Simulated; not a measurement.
# The cost of calculations on Si18NH28

Si18NH28 has 47 atoms, and is taken here with a charge of +1 and with spin multiplicity 1. A run at the MP2/def2-SVP level (478 basis functions) finished in 9.0 s, on one NVIDIA H100 GPU and 4 threads of an AMD EPYC 7R13 (Zen 3), building on an earlier run.

Neighbour distances: Si–Si 2.35 to 2.36 Å, Si–N 1.90 to 1.91 Å, Si–H 1.50 to 1.51 Å, N–H 1.04 Å. Single points, computed with an electronic-structure code. Settings: no search from other starts. Each one ran with one NVIDIA H100 GPU and 4 threads of an AMD EPYC 7R13 (Zen 3).

| Method | Basis | Energy (hartree) | Correlation energy (hartree) | HOMO–LUMO gap (eV) | Wall time | Notes |
| --- | --- | --- | --- | --- | --- | --- |
| PBE-D4 | def2-TZVP (865 functions) | −5279.96372 | – | 3.13 | 11 s | density fitting; started from an earlier run; also forces |
| r²SCAN-D4 | def2-TZVP (865 functions) | −5282.17132 | – | 3.51 | 9.5 s | density fitting; started from an earlier run |
| HF | STO-3G (195 functions) | −5211.29878 | – | 14.32 | 4.9 s |  |
| LC-ωPBE | def2-TZVP (865 functions) | −5280.92887 | – | 9.24 | 13 s | density fitting; started from an earlier run |
| PBE0-D4 | def2-TZVP (865 functions) | −5280.48833 | – | 4.86 | 13 s | density fitting; started from an earlier run |
| MP2 | def2-SVP (478 functions) | −5271.72746 | −1.92117 | – | 9.0 s | 91 frozen orbitals; started from an earlier run |

No ratio to PBE-D4/def2-TZVP is drawn for the higher levels, since the runs differ in settings.

The MP2/def2-SVP run was launched with `dft run in.yaml --threads 4 --pin off --events-out ev --progress --plain --max-ram 66560MiB --backend cuda --devices 0, --max-vram 37GiB`.

Each time is the wall time of a single run on a host shared with other jobs, which makes it rough. Other jobs may have used the GPU too. The program was a development build of December 2026, and later builds may differ in speed. The results hold for the settings shown, and need not be converged.
